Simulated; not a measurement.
# Timings for GaSiH3SeO: r²SCAN, CCSD(T) and more

GaSiH3SeO has 7 atoms, and is taken here as neutral and with spin multiplicity 1. A run at the CCSD(T)/def2-SVP level (111 basis functions) took 13 s, on 2 threads of an Arm Neoverse V1. Every run below took under a minute.

Neighbour distances include: Si–Se 2.32 Å, Ga–O 1.85 Å, Si–O 1.64 Å, Se–H 1.48 Å. Single points, run with an electronic-structure code. Hardware for each run: 2 threads of an Arm Neoverse V1.
- PBE0 (def2-TZVPD, 221 functions; also forces): 12 s; energy −4692.34606 hartree, HOMO–LUMO gap 5.45 eV, dipole 2.30 D
- MP2 (def2-TZVPP, 211 functions; 24 frozen orbitals): 6.3 s; energy −4689.63633 hartree, correlation energy −0.82961 hartree
- CCSD(T) (def2-SVP, 111 functions; 24 frozen orbitals): 13 s; energy −4688.80236 hartree, correlation energy −0.74649 hartree

No ratio to PBE0/def2-TZVPD is drawn for MP2/def2-TZVPP or CCSD(T)/def2-SVP, since the runs differ in settings.

Another geometry was used too. Neighbour distances include: Si–Se 2.30 Å, Ga–O 1.82 Å, Si–O 1.61 Å, Se–H 1.44 Å. Single point, computed with an electronic-structure code. Settings: def2-SVP (111 functions); no search from other starts. r²SCAN-D4 took 2.4 s on 2 threads of an Arm Neoverse V1. Result: energy −4692.26540 hartree.

The CCSD(T)/def2-SVP run was launched with `dft run input.yaml --threads 2 --pin off --max-ram 4350MiB --events-out events.jsonl --progress --plain --runs-dir runs`.

Each time is the wall time of a single run on a shared host, where other jobs can slow it. The times of the program are those of a development build of December 2026. Unless noted, its times include a search for a lower state from other starts. The results hold for the settings shown, and need not be converged.
